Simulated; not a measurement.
# C5H6N4: results and run times by method

C5H6N4 (SMILES N#CCCc1nc[nH]n1) has 15 atoms, and is taken here as neutral and with spin multiplicity 3, which need not be its ground state. A run at the PBE0/def2-SVPD level (228 basis functions) took 11 s, on 4 threads of an Arm Neoverse V2. Every run below took under a minute.

Neighbour distances include: N–N 1.35 Å, C–N 1.17 to 1.37 Å, C–C 1.46 to 1.54 Å, N–H 1.02 Å. Single point, run with an electronic-structure code. Settings: def2-SVPD (228 functions); unrestricted. PBE0 took 11 s on 4 threads of an Arm Neoverse V2. Result: energy −412.20538 hartree.

Another geometry was used too. Neighbour distances include: N–N 1.34 Å, C–N 1.14 to 1.36 Å, C–C 1.44 to 1.54 Å, N–H 1.01 Å. Single point, computed with an electronic-structure code. Settings: def2-SVP (156 functions); unrestricted; no search from other starts. r²SCAN-D4 took 4.8 s on 4 threads of an Arm Neoverse V2. Result: energy −412.41220 hartree.

The PBE0/def2-SVPD run was launched with `dft run input.yaml --threads 4 --pin off --max-ram 7830MiB --events-out events.jsonl --progress --plain --runs-dir runs`.

Times are wall-clock times, each measured once on a host shared with other jobs, which makes it rough. The program was a development build of December 2026, and later builds may differ in speed. Unless noted, its times include a search for a lower state from other starts. Results belong to these settings; their convergence is not shown here.
